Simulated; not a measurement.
# CH3BOSi: results and run times by method

CH3BOSi has 7 atoms, and is taken here as neutral and with spin multiplicity 1. A run at the CCSD(T)/def2-TZVPP level (177 basis functions) finished in 10 s, on 2 threads of an AMD EPYC 9R45 (Zen 5). Every run below took under a minute.

Neighbour distances include: Si–C 1.99 Å, B–Si 1.94 Å, B–O 1.36 Å, B–C 1.49 Å. Single points, run with an electronic-structure code. Settings: def2-TZVPP (177 functions). Hardware for each run: 2 threads of an AMD EPYC 9R45 (Zen 5).

| Method | Energy (hartree) | Correlation energy (hartree) | HOMO–LUMO gap (eV) | Wall time | Notes |
| --- | --- | --- | --- | --- | --- |
| PBE-D4 | −429.17888 | – | – | 0.65 s |  |
| r²SCAN-D4 | −429.38443 | – | – | 1.2 s |  |
| B3LYP-D4 | −429.52392 | – | – | 0.90 s |  |
| PBE0-D4 | −429.20958 | – | 3.60 | 0.85 s |  |
| ωB97M-V | −429.42311 | – | – | 2.6 s |  |
| CCSD(T) | −428.75759 | −0.65990 | – | 10 s | 8 frozen orbitals |

With matching settings and hardware, ωB97M-V took about 2.2 times as long as r²SCAN-D4, and CCSD(T) about 8.3 times. No ratio to r²SCAN-D4 is drawn for B3LYP-D4 or PBE0-D4, because of a very short run.

The CCSD(T) run was launched with `dft run in.yaml --threads 2 --pin off --events-out ev --progress --plain --max-ram 4352MiB`.

Each time is the wall time of a single run on a shared host, where other jobs can slow it. The times of the program are those of a development build of December 2026. Unless noted, its times include a search for a lower state from other starts. Results belong to these settings; their convergence is not shown here.
